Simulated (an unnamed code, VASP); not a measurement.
# The cost of calculations on GaAl15P16

The system is a periodic cell of composition GaAl15P16. A run at the HSE06 level (64 atoms, 1×1×1 k mesh) finished in 3.4 min in VASP, on one NVIDIA H100 GPU and 1 MPI rank on an AMD EPYC 7R13 (Zen 3).

Cell: 64 atoms, edges of 10.938 Å, angles of 90°, 20.45 Å³ per atom. Single point with forces and stress, run with VASP 6.6.1. Settings: plane waves to 400 eV with PAW (Al, Ga_d, P); a 1×1×1 k mesh; no spin polarisation. HSE06 (PRECFOCK = Fast) took 3.4 min on one NVIDIA H100 GPU and 1 MPI rank on an AMD EPYC 7R13 (Zen 3). Result: gap 2.28 eV, pressure 0.4 GPa, largest force 0.090 eV/Å.

The time of HSE06 includes a first step with PBE, which took 50 s. A busy host probably lengthened the run of HSE06.

Starting cell: 64 atoms, edges of 10.936 Å, angles of 90°, 20.44 Å³ per atom. Relaxation of the atoms and part of the cell, run with the unnamed code. Further output: populations. Settings: plane waves to 420 eV with PAW; a 1×1×1 shifted k mesh; no spin polarisation; symmetry off; PBEsol. Result: relaxed volume 20.45 Å³/atom, gap 2.06 eV.

Each step of the HSE06 run was launched with `mpirun -np 1 vasp_gam > vasp.out`.

Times are wall-clock times, each measured once on a host shared with other jobs, which makes it rough. Other jobs may have used the GPU too. Gaps are read on the k mesh, which can miss the band edges. Results belong to these settings; their convergence is not shown here.
